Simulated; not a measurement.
# Nb4O3: results and run times by method

Nb4O3 has 7 atoms, and is taken here with a charge of +2 and with spin multiplicity 1. A run at the B3LYP5/def2-SVPD level (205 basis functions) took 16 s, on 4 threads of an Arm Neoverse V1. Every run below took under a minute.

Neighbour distances: Nb–Nb 2.35 to 3.04 Å, Nb–O 1.60 to 2.32 Å. The geometry need not be a minimum. Single point, computed with an electronic-structure code. Settings: def2-SVP (166 functions); core potential. ωB97X took 26 s on 4 threads of an Arm Neoverse V1. Result: energy −452.55924 hartree.

Another geometry was used too. Neighbour distances: Nb–Nb 2.44 to 2.80 Å, Nb–O 1.75 to 2.08 Å. The geometry need not be a minimum. Single point with forces, run with an electronic-structure code. Settings: def2-SVPD (205 functions); core potential. B3LYP5 took 16 s on 4 threads of an Arm Neoverse V1. Result: energy −452.70819 hartree.

The B3LYP5/def2-SVPD run was launched with `dft run in.yaml --threads 4 --pin off --events-out ev --progress --plain --max-ram 4787MiB`.

Each time is the wall time of a single run on a shared host, where other jobs can slow it. The times of the program are those of a development build of December 2026. Unless noted, its times include a search for a lower state from other starts. The results hold for the settings shown, and need not be converged.
